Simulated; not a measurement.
# The cost of calculations on GeNH3Cl

GeNH3Cl has 6 atoms, and is taken here with a charge of −1 and with spin multiplicity 1. A run at the CCSD(T)/def2-TZVP level (134 basis functions) finished in 24 s, on 1 thread of an AMD EPYC 7R13 (Zen 3).

Neighbour distances: Ge–Cl 2.39 Å, Ge–N 1.93 Å, Ge–H 1.62 Å, N–H 1.02 Å. Single points, computed with an electronic-structure code. Settings: def2-TZVP (134 functions). Each run used 1 thread of an AMD EPYC 7R13 (Zen 3).

| Method | Energy (hartree) | Correlation energy (hartree) | Wall time | Notes |
| --- | --- | --- | --- | --- |
| PBE | −2593.31567 | – | 1.9 s |  |
| SVWN5 | −2588.79765 | – | 1.1 s |  |
| r²SCAN | −2593.81579 | – | 3.9 s |  |
| HF | −2591.16426 | – | 1.6 s |  |
| B3LYP | −2593.95513 | – | 2.9 s |  |
| PBE0-D4 | −2593.41137 | – | 2.6 s |  |
| ωB97M-V | −2593.72325 | – | 9.0 s |  |
| B2PLYP | −2593.33915 | – | 4.5 s | 15 frozen orbitals |
| MP2 | −2591.81969 | −0.65541 | 2.5 s | 15 frozen orbitals |
| CCSD(T) | −2591.87629 | −0.71200 | 24 s | 15 frozen orbitals |

At the same numerical settings on the same kind of machine, ωB97M-V took about 4.6 times as long as PBE, B2PLYP about 2.3 times and MP2 about 1.3 times. No ratio to PBE is drawn for r²SCAN, B3LYP or CCSD(T), since the runs differ in settings. MP2 gives 92 % of the correlation energy of CCSD(T).

The CCSD(T) run was launched with `dft run input.yaml --threads 1 --pin off --max-ram 3480MiB --events-out events.jsonl --progress --plain --runs-dir runs`.

Each time is the wall time of a single run on a shared host, where other jobs can slow it. The times of the program are those of a development build of December 2026. Unless noted, its times include a search for a lower state from other starts. Results belong to these settings; their convergence is not shown here.
